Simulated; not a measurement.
# CHFGa at 10 levels of theory: results, times and hardware

CHFGa has 4 atoms, and is taken here with a charge of +1 and with spin multiplicity 5, which need not be its ground state. A run at the CCSDT(Q)/cc-pVTZ level (117 basis functions) finished in 87 s, on one NVIDIA H100 GPU and 2 threads of an AMD EPYC 7R13 (Zen 3). Every run below took under five minutes.

Neighbour distances: Ga–F 1.75 Å, Ga–C 1.93 Å, Ga–H 1.55 Å. Single points, computed with an electronic-structure code. Settings: cc-pVTZ (117 functions); unrestricted.

| Method | Energy (hartree) | Correlation energy (hartree) | Wall time | Hardware | Notes |
| --- | --- | --- | --- | --- | --- |
| PBE | −2062.42354 | – | 2.7 s | 1 × NVIDIA H100 + 2 threads, AMD EPYC 7R13 (Zen 3) |  |
| r²SCAN | −2062.79805 | – | 5.0 s | 1 × NVIDIA H100 + 2 threads, AMD EPYC 7R13 (Zen 3) |  |
| HF | −2060.68656 | – | 13 s | 1 thread, AMD EPYC 7R13 (Zen 3) |  |
| B3LYP | −2062.90091 | – | 2.2 s | 1 × NVIDIA H100 + 2 threads, AMD EPYC 7R13 (Zen 3) |  |
| HSE06 | −2062.45200 | – | 3.8 s | 1 × NVIDIA H100 + 2 threads, AMD EPYC 7R13 (Zen 3) |  |
| ωB97M-V | −2062.69859 | – | 5.5 s | 1 × NVIDIA H100 + 2 threads, AMD EPYC 7R13 (Zen 3) |  |
| B2PLYP | −2062.35053 | – | 3.6 s | 1 × NVIDIA H100 + 2 threads, AMD EPYC 7R13 (Zen 3) | 16 frozen orbitals |
| RPA@PBE | −2061.29342 | −0.68108 | 5.5 s | 1 × NVIDIA H100 + 2 threads, AMD EPYC 7R13 (Zen 3) | 16 frozen orbitals |
| CCSD(T) | −2061.08875 | −0.40916 | 11 s | 1 × NVIDIA H100 + 2 threads, AMD EPYC 7R13 (Zen 3) | 16 frozen orbitals |
| CCSDT(Q) | −2061.09167 | −0.41207 | 87 s | 1 × NVIDIA H100 + 2 threads, AMD EPYC 7R13 (Zen 3) | 16 frozen orbitals |

No ratio to PBE is drawn for the higher levels, because of searches for a lower state. Some correlated runs don't start from the lowest Hartree–Fock determinant. CCSDT(Q) lies 2.92 millihartree below CCSD(T). The T1 diagnostic reaches 0.056, so coupled cluster is less dependable here than usual.

The CCSDT(Q) run was launched with `dft run in.yaml --threads 2 --pin off --events-out ev --progress --plain --max-ram 16896MiB --backend cuda --devices 0, --max-vram 18GiB`.

Times are wall-clock times, each measured once on a shared host, where other jobs can slow it. Other jobs may have used the GPU too. The times of the program are those of a development build of December 2026. Unless noted, its times include a search for a lower state from other starts. The results hold for the settings shown, and need not be converged.
